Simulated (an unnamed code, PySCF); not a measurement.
# C3H7BrSi2

C3H7BrSi2 (SMILES C#CC[SiH2][SiH2]Br) has 13 atoms, and is taken here as neutral and with spin multiplicity 1.

Neighbour distances include: Si–Br 2.24 Å, Si–Si 2.31 Å, Si–C 1.92 Å, C–C 1.20 to 1.44 Å. Single points, run with the unnamed code. Hardware for each run: 4 threads of an Arm Neoverse V1.

| Method | Basis | Energy (hartree) | Wall time | Notes |
| --- | --- | --- | --- | --- |
| r²SCAN-D4 | def2-SVP (145 functions) | −3270.92748 | 2.3 s | no search from other starts |
| HF | STO-3G (58 functions) | −3232.15399 | 0.26 s |  |

No ratio is drawn from the two times, since the runs differ in settings.

Another geometry was used too. Neighbour distances include: Si–Br 2.23 Å, Si–Si 2.31 Å, Si–C 1.91 Å, C–C 1.20 to 1.44 Å. Single point, computed with PySCF 2.14.0 (with in-house routines). Settings: def2-SVP (145 functions); density fitting; continuum solvent, acetonitrile; PBE0. Result: energy −3270.37740 hartree, HOMO–LUMO gap 6.79 eV, dipole 2.56 D.

The r²SCAN-D4/def2-SVP run was launched with `dft run input.yaml --threads 4 --pin off --max-ram 7830MiB --events-out events.jsonl --progress --plain --runs-dir runs`.

Each time is the wall time of a single run on a host shared with other jobs, which makes it rough. The times of the unnamed code are those of a development build of December 2026. Unless noted, its times include a search for a lower state from other starts. The results hold for the settings shown, and need not be converged.
